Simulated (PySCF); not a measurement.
# CH7B3: results and run times by method

CH7B3 (SMILES BC(B)B) has 11 atoms, and is taken here as neutral and with spin multiplicity 1. An NMR calculation at the PBE0/pcSseg-1 level (103 basis functions) finished in 5.0 s in PySCF, on 1 thread of an Arm Neoverse V2.

Neighbour distances: B–C 1.55 Å, C–H 1.09 Å, B–H 1.21 Å. TDDFT calculation with polarisability, run with PySCF 2.14.0 (with in-house routines). Settings: def2-SVPD (136 functions); density fitting; continuum solvent, benzene. CAM-B3LYP (6 singlets) took 8.5 s on 1 thread of an Arm Neoverse V2. Result: lowest singlet excitation 5.60 eV, HOMO–LUMO gap 9.83 eV.

The geometry is the same as above. NMR calculation, run with PySCF 2.14.0 (with in-house routines). Settings: pcSseg-1 (103 functions); density fitting; continuum solvent, cyclohexane. PBE0 took 5.0 s on 1 thread of an Arm Neoverse V2. Result: mean C shielding 46.3 ppm, mean H shielding 24.12 ppm, HOMO–LUMO gap 7.35 eV.

Times are wall-clock times, each measured once on a shared host, where other jobs can slow it. The results hold for the settings shown, and need not be converged.
